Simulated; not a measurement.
The cost of calculations on CH10Si2

CH10Si2 (SMILES C.[SiH3][SiH3]) has 13 atoms, and is taken here as neutral and with spin multiplicity 1. A run at the CCSD(T)/def2-TZVPPD level (303 basis functions) took 8.9 min, on 4 threads of an Arm Neoverse V2. Every run below took under ten minutes.

Neighbour distances: Si–Si 2.34 Å, Si–H 1.49 Å, C–H 1.09 Å. No bond of normal length joins CH4 and Si2H6, which come within 2.91 Å. Single points, computed with an electronic-structure code. Each run used 4 threads of an Arm Neoverse V2.

Method     Basis                        Energy (hartree)  Correlation energy (hartree)  HOMO–LUMO gap (eV)  Wall time  Notes
PBE-D4     def2-TZVPPD (303 functions)  −622.74608        –                             –                   2.1 s
revPBE-D4  def2-TZVPPD (303 functions)  −623.00895        –                             –                   2.1 s
B97M-V     def2-TZVPPD (303 functions)  −622.97592        –                             –                   9.0 s
r²SCAN-D4  def2-TZVPPD (303 functions)  −623.03596        –                             –                   3.6 s
HF         STO-3G (33 functions)        −614.41928        –                             –                   0.10 s
HSE06-D4   def2-TZVPPD (303 functions)  −622.80381        –                             –                   2.8 s
PBE0-D4    def2-TZVPPD (303 functions)  −622.82151        –                             8.44                2.9 s
ωB97M-V    def2-TZVPPD (303 functions)  −623.01703        –                             –                   8.5 s
B2PLYP     def2-TZVPPD (303 functions)  −622.82772        –                             –                   5.5 s      11 frozen orbitals
MP2        def2-QZVPPD (545 functions)  −622.09578        −0.49661                      –                   24 s       11 frozen orbitals
CCSD(T)    def2-TZVPPD (303 functions)  −622.13297        −0.55390                      –                   8.9 min    11 frozen orbitals

With matching settings and hardware, ωB97M-V/def2-TZVPPD took about 4.1 times as long as PBE-D4/def2-TZVPPD, B2PLYP/def2-TZVPPD about 2.6 times and CCSD(T)/def2-TZVPPD about 250 times. No ratio to PBE-D4/def2-TZVPPD is drawn for MP2/def2-QZVPPD, since the runs differ in settings.

The CCSD(T)/def2-TZVPPD run was launched with:
    dft run in.yaml --threads 4 --pin off --events-out ev --progress --plain --max-ram 9574MiB

Times are wall-clock times, each measured once on a shared host, where other jobs can slow it. The times of the program are those of a development build of December 2026. Unless noted, its times include a search for a lower state from other starts. Results belong to these settings; their convergence is not shown here.
